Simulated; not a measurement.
The cost of calculations on C2H6SSi2

C2H6SSi2 (SMILES [SiH3][SiH]1C=CS1) has 11 atoms, and is taken here as neutral and with spin multiplicity 1. A run at the CCSD(T)/def2-TZVPP level (272 basis functions) finished in 2.0 min, on 4 threads of an Arm Neoverse V2. Every run below took under five minutes.

Neighbour distances include: Si–S 2.18 Å, Si–Si 2.33 Å, C–S 1.78 Å, Si–C 1.84 Å. Single points, computed with an electronic-structure code. Hardware for each run: 4 threads of an Arm Neoverse V2.

Method     Basis                       Energy (hartree)  Correlation energy (hartree)  HOMO–LUMO gap (eV)  Dipole (D)  Wall time  Notes
PBE-D4     def2-TZVPP (272 functions)  −1056.47511       –                             3.87                1.19        2.6 s      also forces
r²SCAN-D4  def2-TZVPP (272 functions)  −1056.91585       –                             4.25                1.29        5.5 s      also forces
B3LYP-D4   def2-TZVPP (272 functions)  −1057.12060       –                             5.40                1.29        4.9 s      also forces
PBE0-D4    def2-TZVPP (272 functions)  −1056.57242       –                             5.80                –           3.4 s
ωB97X-V    def2-TZVPP (272 functions)  −1056.86632       –                             10.10               –           8.0 s
B2PLYP     def2-TZVPP (272 functions)  −1056.59647       –                             –                   –           5.5 s      17 frozen orbitals
MP2        def2-QZVPP (504 functions)  −1055.48616       −0.78628                      –                   –           21 s       17 frozen orbitals
CCSD(T)    def2-TZVPP (272 functions)  −1055.49691       −0.82922                      –                   –           2.0 min    17 frozen orbitals

On like hardware and at like settings, r²SCAN-D4/def2-TZVPP took about 2.2 times as long as PBE-D4/def2-TZVPP, and B3LYP-D4/def2-TZVPP about 1.9 times. No ratio to PBE-D4/def2-TZVPP is drawn for the other higher levels, since the runs differ in settings.

The CCSD(T)/def2-TZVPP run was launched with:
    dft run in.yaml --threads 4 --pin off --events-out ev --progress --plain --max-ram 10444MiB

Times are wall-clock times, each measured once on a shared host, where other jobs can slow it. The program was a development build of December 2026, and later builds may differ in speed. Unless noted, its times include a search for a lower state from other starts. Results belong to these settings; their convergence is not shown here.
